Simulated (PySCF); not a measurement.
# What WP04 and PBE0 cost for C7H5F3

C7H5F3 (SMILES C=C1C=C(C(F)(F)F)C1=C) has 15 atoms, and is taken here as neutral and with spin multiplicity 1. An NMR calculation at the PBE0/pcSseg-1 level (195 basis functions) needed 44 s in PySCF, on 1 thread of an Intel Xeon at 2.7 GHz.

Neighbour distances: C–F 1.34 to 1.35 Å, C–C 1.32 to 1.50 Å, C–H 1.07 to 1.08 Å. NMR calculations with field gradients, run with PySCF 2.14.0 (with in-house routines). Settings: pcSseg-1 (195 functions); density fitting. Hardware for each run: 1 thread of an Intel Xeon at 2.7 GHz.
- PBE0: 44 s; mean C shielding 50.7 ppm, mean H shielding 25.92 ppm, HOMO–LUMO gap 5.66 eV
- WP04 (also a triplet excitation): 1.9 min; mean C shielding 38.4 ppm, mean H shielding 26.47 ppm, HOMO–LUMO gap 4.64 eV

No cost ratio is given, since the runs differ in settings.

Times are wall-clock times, each measured once on a shared host, where other jobs can slow it. The results hold for the settings shown, and need not be converged.
